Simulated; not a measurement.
# Sb3: results and run times by method

Sb3 has 3 atoms, and is taken here as neutral and with spin multiplicity 4, which need not be its ground state. A run at the CCSD(T)/def2-SVP level (78 basis functions) took 6.0 s, on 4 threads of an Arm Neoverse V1, building on an earlier run.

Neighbour distances: Sb–Sb 2.90 Å. Single points, computed with an electronic-structure code. Settings: unrestricted; no search from other starts; core potential; started from an earlier run. Hardware for each run: 4 threads of an Arm Neoverse V1.

| Method | Basis | Energy (hartree) | Correlation energy (hartree) | Wall time | Notes |
| --- | --- | --- | --- | --- | --- |
| PBE-D4 | def2-TZVP (150 functions) | −720.77965 | – | 3.7 s |  |
| revPBE-D4 | def2-TZVP (150 functions) | −720.93565 | – | 2.7 s |  |
| r²SCAN-D4 | def2-TZVP (150 functions) | −721.06755 | – | 7.0 s |  |
| HF | def2-TZVP (150 functions) | −717.83683 | – | 2.8 s |  |
| BHLYP-D4 | def2-TZVP (150 functions) | −720.59503 | – | 5.5 s |  |
| PBE0-D4 | def2-TZVP (150 functions) | −720.80890 | – | 5.5 s |  |
| ωB97X-V | def2-TZVP (150 functions) | −720.70119 | – | 26 s |  |
| B2PLYP | def2-TZVP (150 functions) | −720.15320 | – | 6.5 s | 12 frozen orbitals |
| MP2 | def2-TZVP (150 functions) | −718.79265 | −0.95582 | 3.6 s | 12 frozen orbitals |
| RPA@PBE | def2-TZVP (150 functions) | −719.08189 | −1.28740 | 5.5 s | 12 frozen orbitals |
| CCSD(T) | def2-SVP (78 functions) | −718.13470 | −0.31918 | 6.0 s | 12 frozen orbitals |

No ratio to PBE-D4/def2-TZVP is drawn for the higher levels, because of different settings or a start from an earlier run.

The CCSD(T)/def2-SVP run was launched with `dft run in.yaml --threads 4 --pin off --events-out ev --progress --plain --max-ram 3916MiB`.

Times are wall-clock times, each measured once on a host shared with other jobs, which makes it rough. The times of the program are those of a development build of December 2026. The results hold for the settings shown, and need not be converged.
